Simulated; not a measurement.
# CH9GeN3O at 2 levels of theory: results, times and hardware

CH9GeN3O (SMILES NC[O][GeH]([NH2])[NH2]) has 15 atoms, and is taken here as neutral and with spin multiplicity 1. A run at the r²SCAN-D4/def2-SVP level (147 basis functions) took 3.6 s, on 2 threads of an Arm Neoverse V2. Every run below took under ten seconds.

Neighbour distances include: Ge–O 1.78 Å, Ge–N 1.81 to 1.82 Å, C–O 1.38 Å, C–N 1.45 Å. Single points, computed with an electronic-structure code. Each run used 2 threads of an Arm Neoverse V2.

| Method | Basis | Energy (hartree) | HOMO–LUMO gap (eV) | Wall time | Notes |
| --- | --- | --- | --- | --- | --- |
| r²SCAN-D4 | def2-SVP (147 functions) | −2359.41025 | 6.53 | 3.6 s | no search from other starts |
| HF | STO-3G (52 functions) | −2329.50306 | – | 0.30 s |  |

No cost ratio is given, since the runs differ in settings.

The r²SCAN-D4/def2-SVP run was launched with `dft run input.yaml --threads 2 --pin off --max-ram 6090MiB --events-out events.jsonl --progress --plain --runs-dir runs`.

Times are wall-clock times, each measured once on a shared host, where other jobs can slow it. The program was a development build of December 2026, and later builds may differ in speed. Unless noted, its times include a search for a lower state from other starts. The results hold for the settings shown, and need not be converged.
